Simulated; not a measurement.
# How long does HSE06 take for AgSi18N24?

The system is a supercell of composition AgSi18N24 with a charge of −1 per cell. A run at the HSE06 level (43 atoms, 1×1×1 shifted k mesh) finished in 16 s, on 8 threads of an Intel Xeon Platinum 8488C (Sapphire Rapids), building on an earlier run. Every run below took under a minute.

Cell: 43 atoms, edges of 7.663, 7.663 and 8.778 Å, angles of 90°, 90° and 120°, 10.38 Å³ per atom. Single points with forces, run with an electronic-structure code. Settings: no spin polarisation. Hardware for each run: 8 threads of an Intel Xeon Platinum 8488C (Sapphire Rapids).

| Method | Basis | k mesh | Gap (eV) | Largest force (eV/Å) | Wall time | Notes |
| --- | --- | --- | --- | --- | --- | --- |
| PBE | PAW (an earlier set), 420 eV | 2×2×2 shifted | 1.84 | 0.215 | 4.8 s | started from an earlier run; also populations and analysis of states |
| r²SCAN | PAW (an earlier set), 500 eV | 1×1×1 shifted | 2.28 | 0.275 | 3.5 s |  |
| HSE06 | PAW (an earlier set), 420 eV | 1×1×1 shifted | 2.81 | 0.233 | 16 s | started from an earlier run; also populations and analysis of states |

No ratio to PBE is drawn for r²SCAN or HSE06, since the runs differ in settings.

The HSE06 run was launched with `dft run input.yaml --threads 8 --pin off --max-ram 18841MiB --backend cpu --events-out ev --progress --plain --runs-dir out`.

Times are wall-clock times, each measured once on a shared host, where other jobs can slow it. The times of the program are those of a development build of December 2026. Gaps lie between the cell's highest filled and lowest empty level on the k mesh. The 1×1×1 mesh is coarse, and a denser one would cost more. The results hold for the settings shown, and need not be converged.
